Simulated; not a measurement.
# How long does r²SCAN take for C5H10Si2?

C5H10Si2 (SMILES C=CC#C[SiH2]C[SiH3]) has 17 atoms, and is taken here as neutral and with spin multiplicity 1. A run at the r²SCAN-D4/def2-SVP level (156 basis functions) needed 2.2 s, on 4 threads of an Arm Neoverse V2. Every run below took under ten seconds.

Neighbour distances: Si–C 1.85 to 1.90 Å, C–C 1.21 to 1.41 Å, Si–H 1.46 to 1.47 Å, C–H 1.08 to 1.09 Å. Single points, run with an electronic-structure code. Each run used 4 threads of an Arm Neoverse V2.

| Method | Basis | Energy (hartree) | Wall time | Notes |
| --- | --- | --- | --- | --- |
| r²SCAN-D4 | def2-SVP (156 functions) | −774.95904 | 2.2 s | no search from other starts |
| HF | STO-3G (53 functions) | −763.97968 | 0.20 s |  |

No cost ratio is given, since the runs differ in settings.

The r²SCAN-D4/def2-SVP run was launched with `dft run input.yaml --threads 4 --pin off --max-ram 7830MiB --events-out events.jsonl --progress --plain --runs-dir runs`.

Times are wall-clock times, each measured once on a host shared with other jobs, which makes it rough. The times of the program are those of a development build of December 2026. Unless noted, its times include a search for a lower state from other starts. The results hold for the settings shown, and need not be converged.
